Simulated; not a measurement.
# What r²SCAN and CCSD(T) cost for C5H9FS

C5H9FS (SMILES FC1CCC(S)C1) has 16 atoms, and is taken here as neutral and with spin multiplicity 1. A run at the CCSD(T)/def2-SVP level (147 basis functions) needed 1.9 min, on 2 threads of an Arm Neoverse N1.

Neighbour distances include: C–S 1.84 Å, C–F 1.40 Å, C–C 1.52 to 1.56 Å, S–H 1.35 Å. Single points, run with an electronic-structure code. Each run used 2 threads of an Arm Neoverse N1.
- MP2 (def2-TZVPP, 354 functions; 11 frozen orbitals): 36 s; energy −692.94904 hartree, correlation energy −1.27713 hartree
- CCSD(T) (def2-SVP, 147 functions; 11 frozen orbitals): 1.9 min; energy −692.31762 hartree, correlation energy −1.11944 hartree

No cost ratio is given, since the runs differ in settings.

Another geometry was used too. Neighbour distances include: C–S 1.83 Å, C–F 1.38 Å, C–C 1.53 to 1.54 Å, S–H 1.33 Å. Single point, run with an electronic-structure code. Settings: def2-SVP (147 functions); no search from other starts. r²SCAN-D4 took 7.2 s on 2 threads of an Arm Neoverse N1. Result: energy −693.45032 hartree, HOMO–LUMO gap 5.89 eV.

The CCSD(T)/def2-SVP run was launched with `dft run input.yaml --threads 2 --pin off --max-ram 5220MiB --events-out events.jsonl --progress --plain --runs-dir runs`.

Each time is the wall time of a single run on a shared host, where other jobs can slow it. The program was a development build of December 2026, and later builds may differ in speed. Unless noted, its times include a search for a lower state from other starts. Results belong to these settings; their convergence is not shown here.
